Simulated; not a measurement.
# CH9AlNSi at 2 levels of theory: results, times and hardware

CH9AlNSi (SMILES C[NH+]([AlH2])[SiH3]) has 13 atoms, and is taken here with a charge of +1 and with spin multiplicity 1. A run at the r²SCAN-D4/def2-SVP level (109 basis functions) finished in 1.8 s, on 2 threads of an Intel Xeon 6975P-C (Granite Rapids). Every run below took under ten seconds.

Neighbour distances include: Si–N 1.87 Å, Al–N 1.95 Å, C–N 1.48 Å, Si–H 1.46 to 1.47 Å. Single points, computed with an electronic-structure code. Each one ran with 2 threads of an Intel Xeon 6975P-C (Granite Rapids).

| Method | Basis | Energy (hartree) | HOMO–LUMO gap (eV) | Wall time | Notes |
| --- | --- | --- | --- | --- | --- |
| r²SCAN-D4 | def2-SVP (109 functions) | −629.59919 | 5.68 | 1.8 s | no search from other starts |
| HF | STO-3G (37 functions) | −620.93692 | – | 0.14 s |  |

No cost ratio is given, since the runs differ in settings.

The r²SCAN-D4/def2-SVP run was launched with `dft run input.yaml --threads 2 --pin off --max-ram 4350MiB --events-out events.jsonl --progress --plain --runs-dir runs`.

Each time is the wall time of a single run on a shared host, where other jobs can slow it. The times of the program are those of a development build of December 2026. Unless noted, its times include a search for a lower state from other starts. Results belong to these settings; their convergence is not shown here.
